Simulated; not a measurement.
# Timings for CH2OSSb: HF and r²SCAN

CH2OSSb (SMILES O=C[S+]=[SbH]) has 6 atoms, and is taken here with a charge of +1 and with spin multiplicity 1. A run at the r²SCAN-D4/def2-SVP level (82 basis functions) took 2.0 s, on 2 threads of an Intel Xeon at 2.5 GHz (Skylake/Cascade Lake). Every run below took under ten seconds.

Neighbour distances include: Sb–S 2.38 Å, C–S 1.81 Å, C–O 1.19 Å, Sb–H 1.72 Å. Single points, run with an electronic-structure code. Hardware for each run: 2 threads of an Intel Xeon at 2.5 GHz (Skylake/Cascade Lake).

| Method | Basis | Energy (hartree) | HOMO–LUMO gap (eV) | Wall time | Notes |
| --- | --- | --- | --- | --- | --- |
| r²SCAN-D4 | def2-SVP (82 functions) | −752.46780 | 1.55 | 2.0 s | no search from other starts; core potential |
| HF | STO-3G (48 functions) | −6756.73054 | – | 0.96 s |  |

No ratio is drawn from the two times, since the runs differ in settings.

The r²SCAN-D4/def2-SVP run was launched with `dft run input.yaml --threads 2 --pin off --max-ram 4350MiB --events-out events.jsonl --progress --plain --runs-dir runs`.

Times are wall-clock times, each measured once on a shared host, where other jobs can slow it. The program was a development build of December 2026, and later builds may differ in speed. Unless noted, its times include a search for a lower state from other starts. The results hold for the settings shown, and need not be converged.
